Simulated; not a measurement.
# What PBE and PBE0 cost for CH3CuNP

CH3CuNP has 7 atoms, and is taken here as neutral and with spin multiplicity 3, which need not be its ground state. A run at the PBE0-D4/def2-TZVP level (162 basis functions) finished in 16 s, on 4 threads of an Arm Neoverse V1. Every run below took under a minute.

Neighbour distances: Cu–P 2.19 Å, Cu–C 1.86 Å, C–N 1.18 Å, P–H 1.43 Å. Single points, computed with an electronic-structure code. Settings: def2-TZVP (162 functions); unrestricted; no search from other starts. Each run used 4 threads of an Arm Neoverse V1.

| Method | Energy (hartree) | Wall time | Notes |
| --- | --- | --- | --- |
| PBE-D4 | −2075.92554 | 8.5 s | started from an earlier run |
| r²SCAN-D4 | −2076.34696 | 22 s | started from an earlier run |
| PBE0-D4 | −2075.94256 | 16 s |  |

No ratio to PBE-D4 is drawn for r²SCAN-D4 or PBE0-D4, because of different settings or a start from an earlier run.

The PBE0-D4 run was launched with `dft run in.yaml --threads 4 --pin off --events-out ev --progress --plain --max-ram 3916MiB`.

Each time is the wall time of a single run on a shared host, where other jobs can slow it. The times of the program are those of a development build of December 2026. The results hold for the settings shown, and need not be converged.
